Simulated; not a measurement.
# CH8N3Nb at 3 levels of theory: results, times and hardware

CH8N3Nb (SMILES [CH3][Nb](=[NH])([NH2])[NH2]) has 13 atoms, and is taken here as neutral and with spin multiplicity 3, which need not be its ground state. A run at the PBE0/def2-TZVPD level (260 basis functions) finished in 1.9 min, on 2 threads of an Arm Neoverse V2. Every run below took under five minutes.

Neighbour distances: Nb–N 1.75 to 1.98 Å, Nb–C 2.18 Å, N–H 1.01 Å, C–H 1.09 to 1.10 Å. Single points with forces, run with an electronic-structure code. Settings: core potential. Each run used 4 threads of an Arm Neoverse V1.
- PBE (def2-TZVP, 212 functions; restricted open-shell): 41 s; energy −263.95703 hartree, dipole 1.43 D
- r²SCAN+rVV10 (def2-SVP, 127 functions; unrestricted; density fitting): 2.1 min; energy −263.76715 hartree, dipole 1.41 D

No cost ratio is given, since the runs differ in settings.

Another geometry was used too. Neighbour distances: Nb–N 1.74 to 1.98 Å, Nb–C 2.18 Å, N–H 1.01 to 1.02 Å, C–H 1.10 to 1.11 Å. Single point, computed with an electronic-structure code. Settings: def2-TZVPD (260 functions); unrestricted; core potential. PBE0 took 1.9 min on 2 threads of an Arm Neoverse V2. Result: energy −263.92151 hartree.

The PBE0/def2-TZVPD run was launched with `dft run input.yaml --threads 2 --pin off --max-ram 6090MiB --events-out events.jsonl --progress --plain --runs-dir runs`.

Times are wall-clock times, each measured once on a shared host, where other jobs can slow it. The program was a development build of December 2026, and later builds may differ in speed. Unless noted, its times include a search for a lower state from other starts. The results hold for the settings shown, and need not be converged.
